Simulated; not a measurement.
# How long does CCSD(T) take for CH12OSi4?

CH12OSi4 (SMILES [SiH3]O[SiH2]C([SiH3])[SiH3]) has 18 atoms, and is taken here as neutral and with spin multiplicity 1. A run at the CCSD(T)/def2-SVP level (160 basis functions) took 30 s, on 4 threads of an Arm Neoverse V2.

Neighbour distances: Si–O 1.66 Å, Si–C 1.88 to 1.89 Å, Si–H 1.49 to 1.50 Å, C–H 1.11 Å. Single points, run with an electronic-structure code. Each run used 4 threads of an Arm Neoverse V2.

| Method | Basis | Energy (hartree) | Correlation energy (hartree) | HOMO–LUMO gap (eV) | Dipole (D) | Wall time | Notes |
| --- | --- | --- | --- | --- | --- | --- | --- |
| PBE0 | def2-SVPD (235 functions) | −1277.52229 | – | 8.13 | 0.72 | 9.6 s | also forces |
| MP2 | def2-TZVPP (398 functions) | −1276.56659 | −0.91936 | – | – | 12 s | 22 frozen orbitals |
| CCSD(T) | def2-SVP (160 functions) | −1275.93450 | −0.84613 | – | – | 30 s | 22 frozen orbitals |

No ratio to PBE0/def2-SVPD is drawn for MP2/def2-TZVPP or CCSD(T)/def2-SVP, since the runs differ in settings.

Another geometry was used too. Neighbour distances: Si–O 1.61 to 1.62 Å, Si–C 1.90 Å, Si–H 1.46 to 1.47 Å, C–H 1.09 Å. Single point, run with an electronic-structure code. Settings: def2-SVP (160 functions); no search from other starts. r²SCAN-D4 took 2.8 s on 4 threads of an Arm Neoverse V2. Result: energy −1277.96393 hartree.

The CCSD(T)/def2-SVP run was launched with `dft run input.yaml --threads 4 --pin off --max-ram 7830MiB --events-out events.jsonl --progress --plain --runs-dir runs`.

Each time is the wall time of a single run on a host shared with other jobs, which makes it rough. The times of the program are those of a development build of December 2026. Unless noted, its times include a search for a lower state from other starts. The results hold for the settings shown, and need not be converged.
